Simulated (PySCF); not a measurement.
DyBr2 at 2 levels of theory: results, times and hardware

DyBr2 has 3 atoms, and is taken here as neutral and with spin multiplicity 1. A run at the ωB97X level (95 basis functions) took 5.5 s in PySCF, on 2 threads of an Arm Neoverse V2, building on an earlier run. Every run below took under ten seconds.

Neighbour distances: Dy–Br 2.76 Å. Single points with forces, computed with PySCF 2.14.0. Settings: Dy lcecp-0-SVP with ECP56, Br def2-SVP (95 functions); density fitting; 10 f electrons in the core, outside the multiplicity; started from an earlier run. Each one ran with 2 threads of an Arm Neoverse V2.

Method  Energy (hartree)  HOMO–LUMO gap (eV)  Dipole (D)  Wall time
HF      −5174.94992       9.90                1.98        2.6 s
ωB97X   −5178.86752       9.18                1.88        5.5 s

No ratio is drawn from the two times, because of a start from an earlier run.

The ωB97X run was launched with:
    OMP_NUM_THREADS=2 python run.py

Times are wall-clock times, each measured once on a host shared with other jobs, which makes it rough. The results hold for the settings shown, and need not be converged.
